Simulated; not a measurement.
# BGeH5O2: results and run times by method

BGeH5O2 (SMILES O[BH][GeH2][OH]) has 9 atoms, and is taken here as neutral and with spin multiplicity 1. A geometry optimisation at the PBE0-D4/def2-SVP level (99 basis functions) needed 49 s, on 1 thread of an Arm Neoverse V1.

Neighbour distances include: Ge–O 1.77 Å, B–Ge 2.05 Å, B–O 1.32 Å, Ge–H 1.50 to 1.53 Å. Single points, run with an electronic-structure code. Hardware for each run: 2 threads of an Intel Xeon Platinum 8488C (Sapphire Rapids).

| Method | Basis | Energy (hartree) | HOMO–LUMO gap (eV) | Wall time | Notes |
| --- | --- | --- | --- | --- | --- |
| r²SCAN-D4 | def2-SVP (99 functions) | −2254.84846 | 4.34 | 1.5 s | no search from other starts |
| HF | STO-3G (38 functions) | −2226.76544 | – | 0.20 s |  |

No cost ratio is given, since the runs differ in settings.

Neighbour distances at the start include: Ge–O 1.82 Å, B–Ge 2.08 Å, B–O 1.36 Å, Ge–H 1.56 Å. Geometry optimisation, computed with an electronic-structure code. Settings: def2-SVP (99 functions). PBE0-D4 took 49 s on 1 thread of an Arm Neoverse V1. Result: energy −2254.50031 hartree, dipole 4.04 D.

The PBE0-D4/def2-SVP run was launched with `dft run input.yaml --threads 1 --pin off --max-ram 2560MiB --backend cpu --events-out ev --progress --plain --runs-dir out`.

Times are wall-clock times, each measured once on a shared host, where other jobs can slow it. The times of the program are those of a development build of December 2026. Unless noted, its times include a search for a lower state from other starts. The results hold for the settings shown, and need not be converged.
